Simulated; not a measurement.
# How long does CCSD(T) take for BSiH4OF3?

BSiH4OF3 has 10 atoms, and is taken here as neutral and with spin multiplicity 1. A run at the CCSD(T)/def2-TZVPP level (253 basis functions) finished in 38 s, on 8 threads of an AMD EPYC 9R45 (Zen 5). Every run below took under a minute.

Neighbour distances: Si–O 1.68 Å, B–F 1.33 to 1.63 Å, B–O 1.49 Å, Si–H 1.48 Å. No bond of normal length joins BSiH3OF3 and H, which come within 1.12 Å. The geometry comes from a search for a transition state. Single points, run with an electronic-structure code. Each run used 8 threads of an AMD EPYC 9R45 (Zen 5).

| Method | Basis | Energy (hartree) | Correlation energy (hartree) | HOMO–LUMO gap (eV) | Wall time | Notes |
| --- | --- | --- | --- | --- | --- | --- |
| BLYP-D4 | def2-TZVPP (253 functions) | −691.84028 | – | – | 0.60 s |  |
| PBE-D4 | def2-TZVPP (253 functions) | −691.32553 | – | – | 0.55 s |  |
| B97M-V | def2-TZVPP (253 functions) | −691.68214 | – | – | 1.6 s |  |
| r²SCAN-D4 | def2-TZVPP (253 functions) | −691.68352 | – | – | 0.90 s |  |
| HF | STO-3G (38 functions) | −680.42033 | – | – | 0.10 s |  |
| B3LYP-D4 | def2-TZVPP (253 functions) | −691.91989 | – | – | 0.70 s |  |
| PBE0-D4 | def2-TZVPP (253 functions) | −691.35987 | – | 9.38 | 0.80 s |  |
| ωB97M-V | def2-TZVPP (253 functions) | −691.75331 | – | – | 1.8 s |  |
| PBE-QIDH | def2-TZVPP (253 functions) | −691.22910 | – | – | 1.4 s | 10 frozen orbitals |
| MP2 | def2-QZVPP (475 functions) | −690.87518 | −1.34434 | – | 4.8 s | 10 frozen orbitals |
| RPA@PBE | def2-TZVPP (253 functions) | −691.33344 | −1.91095 | – | 1.4 s | 10 frozen orbitals |
| CCSD(T) | def2-TZVPP (253 functions) | −690.80003 | −1.29639 | – | 38 s | 10 frozen orbitals |

With matching settings and hardware, PBE-QIDH/def2-TZVPP took about 0.84 times as long as B97M-V/def2-TZVPP, RPA@PBE/def2-TZVPP about 0.84 times and CCSD(T)/def2-TZVPP about 24 times. A ratio under one can come from fewer iterations or a quieter host. No ratio to B97M-V/def2-TZVPP is drawn for B3LYP-D4/def2-TZVPP, PBE0-D4/def2-TZVPP or MP2/def2-QZVPP, because of different settings or a very short run.

The CCSD(T)/def2-TZVPP run was launched with `dft run in.yaml --threads 8 --pin off --events-out ev --progress --plain --max-ram 19148MiB`.

Times are wall-clock times, each measured once on a host shared with other jobs, which makes it rough. The program was a development build of December 2026, and later builds may differ in speed. Unless noted, its times include a search for a lower state from other starts. Results belong to these settings; their convergence is not shown here.
